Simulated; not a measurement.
CrAlO3 at 3 levels of theory: results, times and hardware

The system is a crystal of composition CrAlO3. A run at the r²SCAN level (10 atoms, 6×6×6 k mesh) took 2.1 min, on 4 threads of an Intel Xeon at 2.7 GHz. Every run below took under five minutes.

Cell: 10 atoms, space group R-3, edges of 5.324 Å, angles of 54.4°, 9.29 Å³ per atom. Single points with populations, run with an electronic-structure code. Settings: a 6×6×6 k mesh; spin-polarised. Each one ran with 4 threads of an Intel Xeon at 2.7 GHz.

Method  Basis        Gap (eV)  Pressure (GPa)  Largest force (eV/Å)  Wall time  Notes
LDA     PAW, 420 eV  1.91      −14.5           0.209                 84 s       also forces, stress, bands on a path, DOS, Bader charges and fields on a grid
PBE     PAW, 420 eV  2.31      –               –                     12 s       started from an earlier run; also analysis of states
r²SCAN  PAW, 500 eV  3.31      −5.3            0.092                 2.1 min    also forces, stress, bands on a path, DOS and Bader charges

No ratio to PBE is drawn for r²SCAN, since the runs differ in settings.

The r²SCAN run was launched with:
    dft run input.yaml --threads 4 --pin off --max-ram 8192MiB --backend cpu --events-out ev --progress --plain --runs-dir out

Each time is the wall time of a single run on a shared host, where other jobs can slow it. The times of the program are those of a development build of December 2026. With spin, its times can include a search for a lower state. Gaps are read on the k mesh, which can miss the band edges. Some runs may not have reached the lowest state. Results belong to these settings; their convergence is not shown here.
